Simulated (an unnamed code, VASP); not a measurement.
# K2ZrS3: results and run times by method

The system is a crystal of composition K2ZrS3. A relaxation of cell and atoms at the r²SCAN+rVV10 level (6 atoms, 6×6×6 k mesh) took 3.1 min in the unnamed code, on 2 threads of an AMD EPYC 7R13 (Zen 3).

Starting cell: 6 atoms, space group Imm2, edges of 8.018 Å, angles of 149.6°, 62.2° and 127.2°, 34.30 Å³ per atom. Relaxation of cell and atoms, run with the unnamed code. Further output: fields on a grid. Settings: plane waves to 500 eV with PAW; a 6×6×6 k mesh; no spin polarisation. r²SCAN+rVV10 took 3.1 min on 2 threads of an AMD EPYC 7R13 (Zen 3). Result: relaxed volume 34.57 Å³/atom, gap 2.80 eV.

The cell is the same as at the start above. Single point with forces, stress and fields on a grid, computed with VASP 6.6.1. Settings: plane waves to 500 eV with PAW (K_sv, S, Zr_sv); a 6×6×6 k mesh; no spin polarisation; PBEsol. Result: gap 2.52 eV, pressure 0.1 GPa, largest force 0.011 eV/Å.

The r²SCAN+rVV10 run was launched with `dft run input.yaml --threads 2 --pin off --max-ram 20275MiB --backend cpu --events-out ev --progress --plain --runs-dir out`.

Each time is the wall time of a single run on a host shared with other jobs, which makes it rough. The unnamed code was a development build of December 2026, and later builds may differ in speed. Gaps are read on the k mesh, which can miss the band edges. The results hold for the settings shown, and need not be converged.
